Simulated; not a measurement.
The cost of calculations on C3H5FGe

C3H5FGe has 10 atoms, and is taken here as neutral and with spin multiplicity 1. A run at the r²SCAN-D4/def2-SVP level (113 basis functions) took 8.2 s, on 2 threads of an AMD EPYC (Zen 3).

Neighbour distances: Ge–F 1.82 Å, Ge–C 2.07 Å, C–C 1.32 to 1.48 Å, C–H 1.08 to 1.09 Å. Single points, run with an electronic-structure code. Each run used 2 threads of an AMD EPYC (Zen 3).

Method     Basis                     Energy (hartree)  Wall time  Notes
r²SCAN-D4  def2-SVP (113 functions)  −2293.61406       8.2 s      no search from other starts
HF         STO-3G (43 functions)     −2264.83948       1.4 s

No cost ratio is given, since the runs differ in settings.

The r²SCAN-D4/def2-SVP run was launched with:
    dft run input.yaml --threads 2 --pin off --max-ram 4350MiB --events-out events.jsonl --progress --plain --runs-dir runs

Each time is the wall time of a single run on a host shared with other jobs, which makes it rough. The program was a development build of December 2026, and later builds may differ in speed. Unless noted, its times include a search for a lower state from other starts. The results hold for the settings shown, and need not be converged.
